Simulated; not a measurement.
# Timings for GeSiH6O2: PBE, CCSD(T) and more

GeSiH6O2 (SMILES O[SiH](O)[GeH3]) has 10 atoms, and is taken here as neutral and with spin multiplicity 1. A run at the CCSD(T)/def2-TZVPP level (236 basis functions) needed 2.4 min, on 4 threads of an Arm Neoverse V1. Every run below took under five minutes.

Neighbour distances include: Ge–Si 2.39 Å, Si–O 1.64 Å, Ge–H 1.54 Å, Si–H 1.48 Å. Single points, run with an electronic-structure code. Hardware for each run: 4 threads of an Arm Neoverse V1.

| Method | Basis | Energy (hartree) | Correlation energy (hartree) | HOMO–LUMO gap (eV) | Dipole (D) | Wall time | Notes |
| --- | --- | --- | --- | --- | --- | --- | --- |
| LDA | def2-TZVPP (236 functions) | −2515.29365 | – | 5.50 | – | 1.1 s |  |
| BLYP-D4 | def2-TZVPP (236 functions) | −2520.76032 | – | 5.54 | – | 1.9 s |  |
| B97M-V | def2-TZVPP (236 functions) | −2520.22032 | – | 6.10 | – | 8.0 s |  |
| r²SCAN-D4 | def2-TZVPP (236 functions) | −2520.62033 | – | 6.24 | 2.18 | 4.1 s | also forces |
| BHLYP-D4 | def2-TZVPP (236 functions) | −2520.64257 | – | 9.51 | – | 3.0 s |  |
| HSE06-D4 | def2-TZVPP (236 functions) | −2520.17109 | – | 6.85 | – | 3.2 s |  |
| PBE0-D4 | def2-TZVPP (236 functions) | −2520.18475 | – | 7.61 | – | 2.9 s |  |
| B2PLYP | def2-TZVPP (236 functions) | −2520.13915 | – | – | – | 5.5 s | 16 frozen orbitals |
| MP2 | def2-QZVPP (453 functions) | −2518.94182 | −1.18363 | – | – | 20 s | 16 frozen orbitals |
| RPA@PBE | def2-TZVPP (236 functions) | −2519.02313 | −1.39398 | – | – | 4.8 s | 16 frozen orbitals |
| CCSD(T) | def2-TZVPP (236 functions) | −2518.62886 | −0.92996 | – | – | 2.4 min | 16 frozen orbitals |

On like hardware and at like settings, B2PLYP/def2-TZVPP took about 5.0 times as long as LDA/def2-TZVPP, RPA@PBE/def2-TZVPP about 4.3 times and CCSD(T)/def2-TZVPP about 130 times. No ratio to LDA/def2-TZVPP is drawn for r²SCAN-D4/def2-TZVPP or MP2/def2-QZVPP, since the runs differ in settings.

Another geometry was used too. Neighbour distances include: Ge–Si 2.38 Å, Si–O 1.64 to 1.65 Å, Ge–H 1.54 Å, Si–H 1.50 Å. Single points, computed with an electronic-structure code.

| Method | Basis | Energy (hartree) | Correlation energy (hartree) | HOMO–LUMO gap (eV) | Dipole (D) | Wall time | Hardware | Notes |
| --- | --- | --- | --- | --- | --- | --- | --- | --- |
| PBE-D4 | def2-TZVPP (236 functions) | −2520.09797 | – | 5.81 | 2.28 | 3.9 s | 2 threads, AMD EPYC 7R13 (Zen 3) | also forces |
| MP2 | def2-QZVPP (453 functions) | −2518.94171 | −1.18219 | – | – | 4.0 s | 1 × NVIDIA H100 + 2 threads, AMD EPYC 7R13 (Zen 3) | 16 frozen orbitals |
| CCSD(T) | def2-TZVPP (236 functions) | −2518.62888 | −0.92859 | – | – | 4.0 s | 1 × NVIDIA H100 + 2 threads, AMD EPYC 7R13 (Zen 3) | 16 frozen orbitals |

No ratio to PBE-D4/def2-TZVPP is drawn for MP2/def2-QZVPP or CCSD(T)/def2-TZVPP, since the runs differ in hardware and settings.

Neighbour distances at the start include: Ge–Si 2.32 Å, Si–O 1.62 to 1.63 Å, Ge–H 1.49 to 1.50 Å, Si–H 1.47 Å. Geometry optimisation, run with an electronic-structure code. Settings: def2-TZVP (183 functions). PBE0-D4 took 39 s on one NVIDIA H100 GPU and 2 threads of an AMD EPYC 7R13 (Zen 3). Result: energy −2520.18034 hartree, dipole 2.40 D.

The CCSD(T)/def2-TZVPP (CPU) run was launched with `dft run in.yaml --threads 4 --pin off --events-out ev --progress --plain --max-ram 10444MiB`.

Times are wall-clock times, each measured once on a shared host, where other jobs can slow it. Other jobs may have used the GPU too. The times of the program are those of a development build of December 2026. Unless noted, its times include a search for a lower state from other starts. The results hold for the settings shown, and need not be converged.
